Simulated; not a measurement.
# What PBE and CCSD(T) cost for C2H6FNSSi

C2H6FNSSi (SMILES FC1NC[SiH2]S1) has 12 atoms, and is taken here as neutral and with spin multiplicity 1. A run at the CCSD(T)/def2-TZVPP level (292 basis functions) finished in 6.5 s, on one NVIDIA H100 GPU and 2 threads of an AMD EPYC 7R13 (Zen 3).

Neighbour distances include: Si–S 2.14 Å, C–S 1.82 Å, Si–C 1.89 Å, C–F 1.40 Å. Single points, run with an electronic-structure code. Hardware for each run: one NVIDIA H100 GPU and 2 threads of an AMD EPYC 7R13 (Zen 3).

| Method | Basis | Energy (hartree) | Correlation energy (hartree) | HOMO–LUMO gap (eV) | Dipole (D) | Wall time | Notes |
| --- | --- | --- | --- | --- | --- | --- | --- |
| PBE-D4 | def2-TZVPP (292 functions) | −921.66973 | – | 4.90 | 2.39 | 3.8 s | also forces |
| r²SCAN-D4 | def2-TZVPP (292 functions) | −922.07440 | – | 5.50 | 2.46 | 4.1 s | also forces |
| PBE0-D4 | def2-TZVPP (292 functions) | −921.74163 | – | 7.09 | – | 4.0 s |  |
| ωB97M-V | def2-TZVPP (292 functions) | −922.12015 | – | 10.99 | 2.37 | 6.0 s | also forces |
| ωB97X-V | def2-TZVPP (292 functions) | −922.06751 | – | 11.46 | – | 3.3 s |  |
| B2PLYP | def2-TZVPP (292 functions) | −921.82387 | – | – | – | 2.9 s | 14 frozen orbitals |
| MP2 | def2-QZVPP (548 functions) | −920.91599 | −1.17088 | – | – | 5.5 s | 14 frozen orbitals |
| CCSD(T) | def2-TZVPP (292 functions) | −920.89389 | −1.17920 | – | – | 6.5 s | 14 frozen orbitals |

No ratio to PBE-D4/def2-TZVPP is drawn for the higher levels, because of different settings or a GPU on a shared host.

The CCSD(T)/def2-TZVPP run was launched with `dft run in.yaml --threads 2 --pin off --events-out ev --progress --plain --max-ram 22528MiB --backend cuda --devices 0, --max-vram 18GiB`.

Each time is the wall time of a single run on a shared host, where other jobs can slow it. Other jobs may have used the GPU too. The program was a development build of December 2026, and later builds may differ in speed. Unless noted, its times include a search for a lower state from other starts. Results belong to these settings; their convergence is not shown here.
